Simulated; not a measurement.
# The cost of calculations on Ge24H30

Ge24H30 has 54 atoms, and is taken here with a charge of −1 and with spin multiplicity 2. A run at the PBE0-D4/def2-SVP level (918 basis functions) took 34 s, on one NVIDIA H100 GPU and 11 threads of an AMD EPYC 7R13 (Zen 3).

Neighbour distances: Ge–Ge 2.45 to 2.47 Å, Ge–H 1.56 Å. Single points, computed with an electronic-structure code. Settings: def2-SVP (918 functions); unrestricted; no search from other starts; density fitting. Each one ran with one NVIDIA H100 GPU and 11 threads of an AMD EPYC 7R13 (Zen 3).

| Method | Energy (hartree) | Wall time | Notes |
| --- | --- | --- | --- |
| LDA | −49784.62606 | 11 s | started from an earlier run |
| PBE-D4 | −49853.05349 | 13 s | started from an earlier run |
| PBE0-D4 | −49854.39272 | 34 s |  |

No ratio to PBE-D4 is drawn for PBE0-D4, since the runs differ in settings. The highest filled level lies above zero in at least one run, where the extra charge is then held only by the finite basis.

The PBE0-D4 run was launched with `dft run in.yaml --threads 11 --pin off --events-out ev --progress --plain --max-ram 174080MiB --backend cuda --devices 0, --max-vram 75GiB`.

Each time is the wall time of a single run on a shared host, where other jobs can slow it. The times of the program are those of a development build of December 2026. Results belong to these settings; their convergence is not shown here.
